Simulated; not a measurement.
How long does r²SCAN take for C5H4FN?

C5H4FN (SMILES CC1=C(C#N)C1F) has 11 atoms, and is taken here as neutral and with spin multiplicity 1. A run at the r²SCAN-D4/def2-SVP level (118 basis functions) took 2.2 s, on 2 threads of an Arm Neoverse V1. Every run below took under ten seconds.

Neighbour distances: C–F 1.38 Å, C–N 1.15 Å, C–C 1.32 to 1.50 Å, C–H 1.08 to 1.09 Å. Single points, run with an electronic-structure code. Each one ran with 2 threads of an Arm Neoverse V1.

Method     Basis                     Energy (hartree)  Wall time  Notes
r²SCAN-D4  def2-SVP (118 functions)  −346.98232        2.2 s      no search from other starts
HF         STO-3G (39 functions)     −341.00075        0.20 s

No cost ratio is given, since the runs differ in settings.

The r²SCAN-D4/def2-SVP run was launched with:
    dft run input.yaml --threads 2 --pin off --max-ram 4350MiB --events-out events.jsonl --progress --plain --runs-dir runs

Times are wall-clock times, each measured once on a shared host, where other jobs can slow it. The program was a development build of December 2026, and later builds may differ in speed. Unless noted, its times include a search for a lower state from other starts. The results hold for the settings shown, and need not be converged.
